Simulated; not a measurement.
The cost of calculations on CH9N4V

CH9N4V (SMILES C[N]=[V]([NH2])([NH2])[NH2]) has 15 atoms, and is taken here as neutral and with spin multiplicity 1. A run at the CCSD(T)/def2-TZVPP level (345 basis functions) finished in 15 s, on one NVIDIA H100 GPU and 4 threads of an AMD EPYC 7R13 (Zen 3).

Neighbour distances: V–N 1.61 to 1.85 Å, C–N 1.41 Å, N–H 1.01 Å, C–H 1.10 Å. Single points, run with an electronic-structure code. Each one ran with one NVIDIA H100 GPU and 4 threads of an AMD EPYC 7R13 (Zen 3).

Method        Basis                       Energy (hartree)  Correlation energy (hartree)  HOMO–LUMO gap (eV)  Dipole (D)  Wall time  Notes
LDA           def2-TZVPP (345 functions)  −1202.45550       –                             3.59                –           1.8 s
revPBE-D4     def2-TZVPP (345 functions)  −1206.62163       –                             3.59                –           2.4 s
B97M-V        def2-TZVPP (345 functions)  −1206.47002       –                             3.91                –           2.5 s
r²SCAN-D4     def2-TZVPP (345 functions)  −1206.58479       –                             3.89                0.33        2.9 s      also forces
CAM-B3LYP-D4  def2-TZVPP (345 functions)  −1206.64458       –                             8.23                –           4.7 s
HSE06-D4      def2-TZVPP (345 functions)  −1206.19264       –                             4.98                –           2.6 s
PBE0-D4       def2-TZVPP (345 functions)  −1206.21485       –                             5.76                –           2.3 s
PBE-QIDH      def2-TZVPP (345 functions)  −1206.06886       –                             –                   –           4.1 s      10 frozen orbitals
MP2           def2-QZVPP (648 functions)  −1205.68600       −1.82888                      –                   –           5.5 s      10 frozen orbitals
RPA@PBE       def2-TZVPP (345 functions)  −1206.24473       −2.53230                      –                   –           4.0 s      10 frozen orbitals
CCSD(T)       def2-TZVPP (345 functions)  −1205.58237       −1.75492                      –                   –           15 s       10 frozen orbitals

No ratio to LDA/def2-TZVPP is drawn for the higher levels, because of different settings or a GPU on a shared host.

The CCSD(T)/def2-TZVPP run was launched with:
    dft run in.yaml --threads 4 --pin off --events-out ev --progress --plain --max-ram 41984MiB --backend cuda --devices 0, --max-vram 37GiB

Times are wall-clock times, each measured once on a host shared with other jobs, which makes it rough. Other jobs may have used the GPU too. The times of the program are those of a development build of December 2026. Unless noted, its times include a search for a lower state from other starts. Results belong to these settings; their convergence is not shown here.
